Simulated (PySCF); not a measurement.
# Timings for C4H5F3S: OLYP, PBE0 and more

C4H5F3S (SMILES FC(F)(F)C1CCS1) has 13 atoms, and is taken here as neutral and with spin multiplicity 1. An NMR calculation at the PBE0/6-311+G(2d,p) level (254 basis functions) took 37 s in PySCF, on 1 thread of an Intel Xeon Platinum 8488C (Sapphire Rapids). Every run below took under a minute.

Neighbour distances: C–S 1.83 to 1.84 Å, C–F 1.34 to 1.35 Å, C–C 1.52 to 1.53 Å, C–H 1.09 Å. NMR calculations, run with PySCF 2.14.0 (with in-house routines). Settings: density fitting. Each run used 1 thread of an Intel Xeon Platinum 8488C (Sapphire Rapids).

| Method | Basis | Mean C shielding (ppm) | Mean H shielding (ppm) | HOMO–LUMO gap (eV) | Wall time | Notes |
| --- | --- | --- | --- | --- | --- | --- |
| OLYP | cc-pVDZ (141 functions) | 134.1 | 28.45 | 4.60 | 16 s | continuum solvent, water; also field gradients and a triplet excitation |
| HSE06 | pcSseg-1 (168 functions) | 126.2 | 28.49 | 5.88 | 34 s |  |
| PBE0 | 6-311+G(2d,p) (254 functions) | 129.4 | 28.48 | 6.38 | 37 s | continuum solvent, benzene; also field gradients |

No ratio to OLYP/cc-pVDZ is drawn for HSE06/pcSseg-1 or PBE0/6-311+G(2d,p), since the runs differ in settings.

Times are wall-clock times, each measured once on a host shared with other jobs, which makes it rough. The results hold for the settings shown, and need not be converged.
